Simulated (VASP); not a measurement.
# Timings for MoH4Cl: PBE and r²SCAN

The system is a periodic cell of composition MoH4Cl. A run at the r²SCAN level (6 atoms, 12×10×6 k mesh) took 17 min in VASP, with 1 MPI rank on an AMD EPYC (Zen 5).

Cell: 6 atoms, space group P1, edges of 3.054, 3.606 and 7.051 Å, angles of 93.8°, 99.5° and 115.4°, 11.39 Å³ per atom. Single points with forces and stress, computed with VASP 6.6.1. Settings: a 12×10×6 k mesh; no spin polarisation. Each one ran with 1 MPI rank on an AMD EPYC (Zen 5).
- PBE (plane waves to 500 eV with PAW (Cl, H, Mo_sv)): 6.0 min; no gap, pressure −0.1 GPa, largest force 0.043 eV/Å
- r²SCAN (plane waves to 550 eV with PAW (Cl, H, Mo_sv)): 17 min; no gap, pressure −1.2 GPa, largest force 0.390 eV/Å

No ratio is drawn from the two times, since the runs differ in settings. The time of r²SCAN includes a first step with PBE, which took 4.6 min.

Each step of the r²SCAN run was launched with `mpirun -np 1 vasp_std > vasp.out`.

Each time is the wall time of a single run on a host shared with other jobs, which makes it rough. The results hold for the settings shown, and need not be converged.
